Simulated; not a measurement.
# Timings for C4H12N2S2W: PBE, PBE0 and more

C4H12N2S2W has 21 atoms, and is taken here as neutral and with spin multiplicity 3, which need not be its ground state. A run at the PBE0-D4/def2-TZVP level (372 basis functions) needed 20 s, on one NVIDIA H100 GPU and 2 threads of an AMD EPYC 7R13 (Zen 3). Every run below took under a minute.

Neighbour distances include: W–S 2.17 Å, W–N 1.96 Å, W–C 2.97 Å, C–N 1.46 Å. Single points, computed with an electronic-structure code. Settings: def2-TZVP (372 functions); unrestricted; no search from other starts; core potential. Hardware for each run: one NVIDIA H100 GPU and 2 threads of an AMD EPYC 7R13 (Zen 3).

| Method | Energy (hartree) | Wall time | Notes |
| --- | --- | --- | --- |
| PBE-D4 | −1132.21506 | 6.0 s | started from an earlier run |
| r²SCAN-D4 | −1132.66835 | 11 s | started from an earlier run |
| PBE0-D4 | −1132.23180 | 20 s |  |

No ratio to PBE-D4 is drawn for r²SCAN-D4 or PBE0-D4, because of different settings or a start from an earlier run.

The PBE0-D4 run was launched with `dft run in.yaml --threads 2 --pin off --events-out ev --progress --plain --max-ram 20480MiB --backend cuda --devices 0, --max-vram 18GiB`.

Times are wall-clock times, each measured once on a shared host, where other jobs can slow it. Other jobs may have used the GPU too. The program was a development build of December 2026, and later builds may differ in speed. The results hold for the settings shown, and need not be converged.
